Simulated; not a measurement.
# How long does CCSD(T) take for C3H3O?

C3H3O has 7 atoms, and is taken here with a charge of +1 and with spin multiplicity 1. A run at the CCSD(T)/def2-TZVPP level (166 basis functions) took 25 s, on 2 threads of an Arm Neoverse V2. Every run below took under a minute.

Neighbour distances: C–O 1.20 to 1.31 Å, C–C 1.28 Å, C–H 1.09 to 1.11 Å. Single points, run with an electronic-structure code. Settings: def2-TZVPP (166 functions). Each run used 2 threads of an Arm Neoverse V2.

| Method | Energy (hartree) | Correlation energy (hartree) | HOMO–LUMO gap (eV) | Wall time | Notes |
| --- | --- | --- | --- | --- | --- |
| PBE-D4 | −190.67368 | – | – | 1.1 s |  |
| r²SCAN-D4 | −190.78362 | – | – | 2.5 s |  |
| B3LYP-D4 | −190.90038 | – | – | 1.6 s |  |
| PBE0-D4 | −190.66453 | – | 4.56 | 1.5 s |  |
| ωB97M-V | −190.81568 | – | – | 5.0 s |  |
| CCSD(T) | −190.49534 | −0.71152 | – | 25 s | 4 frozen orbitals |

On like hardware and at like settings, r²SCAN-D4 took about 2.2 times as long as PBE-D4, ωB97M-V about 4.5 times and CCSD(T) about 23 times.

The CCSD(T) run was launched with `dft run in.yaml --threads 2 --pin off --events-out ev --progress --plain --max-ram 4352MiB`.

Times are wall-clock times, each measured once on a shared host, where other jobs can slow it. The times of the program are those of a development build of December 2026. Unless noted, its times include a search for a lower state from other starts. Results belong to these settings; their convergence is not shown here.
